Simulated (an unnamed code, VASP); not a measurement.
# Cs3C: results and run times by method

The system is a crystal of composition Cs3C. A relaxation of cell and atoms at the r²SCAN level (8 atoms, 3×3×2 k mesh) took 9.4 min in the unnamed code, on 1 thread of an Intel Xeon 6975P-C (Granite Rapids).

Starting cell: 8 atoms, space group P6_3/mmc, edges of 6.038, 6.038 and 10.549 Å, angles of 90°, 90° and 120°, 41.64 Å³ per atom. Relaxation of cell and atoms, run with the unnamed code. Further output: populations. Settings: plane waves to 500 eV with PAW; a 3×3×2 k mesh; spin-polarised. r²SCAN took 9.4 min on 1 thread of an Intel Xeon 6975P-C (Granite Rapids). Result: relaxed volume 53.91 Å³/atom, no gap, net moment 2.35 μB.

Another cell: 8 atoms, space group P6_3/mmc, edges of 11.436, 11.436 and 4.403 Å, angles of 90°, 90° and 120°, 62.34 Å³ per atom. Single point with forces, stress and populations, computed with VASP 6.6.1. Settings: plane waves to 520 eV with PAW (C, Cs_sv); a 3×3×4 k mesh; spin-polarised; PBE. Result: no gap, pressure 0.3 GPa, largest force 0.032 eV/Å, net moment 3.43 μB.

The r²SCAN run was launched with `dft run input.yaml --threads 1 --pin off --max-ram 2560MiB --backend cpu --events-out ev --progress --plain --runs-dir out`.

Each time is the wall time of a single run on a host shared with other jobs, which makes it rough. The times of the unnamed code are those of a development build of December 2026. Some runs may not have reached the lowest state. The results hold for the settings shown, and need not be converged.
